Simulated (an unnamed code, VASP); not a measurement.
# The cost of calculations on ZnC63

The system is a supercell of composition ZnC63 with a charge of −2 per cell. A run at the HSE06 level (64 atoms, 1×1×1 shifted k mesh) took 47 s in the unnamed code, on 7 threads of an Arm Neoverse V2.

Cell: 64 atoms, edges of 7.108 Å, angles of 90°, 5.61 Å³ per atom. Single point with forces, populations and analysis of states, run with the unnamed code. Settings: plane waves to 420 eV with PAW; a 1×1×1 shifted k mesh; no spin polarisation; symmetry off. HSE06 took 47 s on 7 threads of an Arm Neoverse V2. Result: largest force 0.111 eV/Å.

At one k point in this cell, the results of HSE06 may be off.

The cell is the same as above. Single point with forces and stress, run with VASP 6.6.1. Settings: plane waves to 520 eV with PAW (C, Zn); a 1×1×1 shifted k mesh; no spin polarisation; symmetry off; PBEsol with 1 MPI rank on an Intel Xeon. Result: largest force 0.044 eV/Å.

The HSE06 run was launched with `dft run in.yaml --threads 7 --pin off --max-ram 13300MiB --runs-dir r --events-out ev --progress --plain`.

Times are wall-clock times, each measured once on a host shared with other jobs, which makes it rough. The unnamed code was a development build of December 2026, and later builds may differ in speed. The 1×1×1 mesh is coarse, and a denser one would cost more. Results belong to these settings; their convergence is not shown here.
